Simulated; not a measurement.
# How long does CCSD(T) take for AlSiH7O4?

AlSiH7O4 has 13 atoms, and is taken here as neutral and with spin multiplicity 1. A run at the CCSD(T)/def2-TZVPP level (306 basis functions) finished in 16 min, on 4 threads of an Arm Neoverse V2.

Neighbour distances: Si–O 1.76 to 2.08 Å, Al–O 1.70 to 1.86 Å, Si–H 1.48 to 1.51 Å, O–H 0.95 to 0.96 Å. Single points, computed with an electronic-structure code. Each run used 4 threads of an Arm Neoverse V2.

| Method | Basis | Energy (hartree) | Correlation energy (hartree) | HOMO–LUMO gap (eV) | Dipole (D) | Wall time | Notes |
| --- | --- | --- | --- | --- | --- | --- | --- |
| LDA | def2-TZVPP (306 functions) | −833.03601 | – | 5.48 | – | 1.6 s |  |
| revPBE-D4 | def2-TZVPP (306 functions) | −837.22728 | – | 5.67 | – | 2.8 s |  |
| B97M-V | def2-TZVPP (306 functions) | −837.20578 | – | 6.20 | – | 11 s |  |
| r²SCAN-D4 | def2-TZVPP (306 functions) | −837.23886 | – | 6.47 | 1.54 | 6.5 s | also forces |
| HSE06-D4 | def2-TZVPP (306 functions) | −836.84897 | – | 7.10 | – | 4.8 s |  |
| PBE0-D4 | def2-TZVPP (306 functions) | −836.87616 | – | 7.88 | – | 4.5 s |  |
| ωB97X-V | def2-TZVPP (306 functions) | −837.24390 | – | 12.23 | – | 10 s |  |
| B2PLYP | def2-TZVPP (306 functions) | −837.00808 | – | – | – | 8.0 s | 14 frozen orbitals |
| MP2 | def2-QZVPP (578 functions) | −836.10894 | −1.28807 | – | – | 33 s | 14 frozen orbitals |
| RPA@PBE | def2-TZVPP (306 functions) | −836.58493 | −1.87436 | – | – | 9.5 s | 14 frozen orbitals |
| CCSD(T) | def2-TZVPP (306 functions) | −836.05078 | −1.26223 | – | – | 16 min | 14 frozen orbitals |

At the same numerical settings on the same kind of machine, B2PLYP/def2-TZVPP took about 4.9 times as long as LDA/def2-TZVPP, RPA@PBE/def2-TZVPP about 5.8 times and CCSD(T)/def2-TZVPP about 570 times. No ratio to LDA/def2-TZVPP is drawn for r²SCAN-D4/def2-TZVPP or MP2/def2-QZVPP, since the runs differ in settings.

The CCSD(T)/def2-TZVPP run was launched with `dft run in.yaml --threads 4 --pin off --events-out ev --progress --plain --max-ram 11315MiB`.

Times are wall-clock times, each measured once on a host shared with other jobs, which makes it rough. The program was a development build of December 2026, and later builds may differ in speed. Unless noted, its times include a search for a lower state from other starts. Results belong to these settings; their convergence is not shown here.
